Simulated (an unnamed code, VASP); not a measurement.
# ReTl: results and run times by method

The system is a crystal of composition ReTl. A run at the r²SCAN level (2 atoms, 5×5×5 k mesh) needed 20 s in VASP, with 1 MPI rank on an Intel Xeon 6975P-C (Granite Rapids).

Cell: 2 atoms, space group Pm-3m, edges of 3.507 Å, angles of 90°, 21.57 Å³ per atom. Single points, run with VASP 6.6.1.

| Method | Basis | k mesh | Gap (eV) | Pressure (GPa) | Wall time | Hardware | Notes |
| --- | --- | --- | --- | --- | --- | --- | --- |
| PBE+SOC | PAW (Re, Tl_d), 600 eV | 7×7×7 | – | −16.2 | 3.8 min | 1 MPI rank, AMD EPYC 7R13 (Zen 3) | noncollinear spin; also populations |
| r²SCAN | PAW (Re, Tl_d), 660 eV | 5×5×5 | none | −20.5 | 20 s | 1 MPI rank, Intel Xeon 6975P-C (Granite Rapids) | no spin polarisation |

No cost ratio is given, since the runs differ in hardware and settings. The time of r²SCAN includes a first step with PBE, which took 4.7 s. A busy host probably lengthened the run of PBE+SOC.

The starting cell is the same as above. Relaxation of cell and atoms, run with the unnamed code. Further output: DOS, Bader charges, populations and fields on a grid. Settings: plane waves to 500 eV with PAW; a 10×10×10 k mesh; no spin polarisation; started from an earlier run. r²SCAN result: relaxed volume 17.99 Å³/atom, no gap.

Each step of the r²SCAN (VASP) run was launched with `mpirun -np 1 vasp_std > vasp.out`.

Each time is the wall time of a single run on a host shared with other jobs, which makes it rough. The results hold for the settings shown, and need not be converged.
